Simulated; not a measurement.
# How long does r²SCAN take for Ge4P3?

The system is a crystal of composition Ge4P3. A run at the r²SCAN level (14 atoms, 12×12×2 k mesh) needed 3.9 min, on 1 thread of an Intel Xeon at 2.5 GHz (Skylake/Cascade Lake). Every run below took under five minutes.

Cell: 14 atoms, space group P-3m1, edges of 3.728, 3.728 and 28.556 Å, angles of 90°, 90° and 120°, 24.55 Å³ per atom. Single points with forces and stress, computed with an electronic-structure code. Settings: no spin polarisation. Each one ran with 1 thread of an Intel Xeon at 2.5 GHz (Skylake/Cascade Lake).

| Method | Basis | k mesh | Gap (eV) | Pressure (GPa) | Largest force (eV/Å) | Wall time |
| --- | --- | --- | --- | --- | --- | --- |
| PBE | PAW, 420 eV | 6×6×1 | 0.33 | 0.1 | 0.068 | 20 s |
| r²SCAN | PAW, 500 eV | 12×12×2 | 0.41 | −2.3 | 0.260 | 3.9 min |

No cost ratio is given, since the runs differ in settings.

The r²SCAN run was launched with `dft run input.yaml --threads 1 --pin off --max-ram 2560MiB --backend cpu --events-out ev --progress --plain --runs-dir out`.

Times are wall-clock times, each measured once on a host shared with other jobs, which makes it rough. The times of the program are those of a development build of December 2026. Gaps are read on the k mesh, which can miss the band edges. The results hold for the settings shown, and need not be converged.
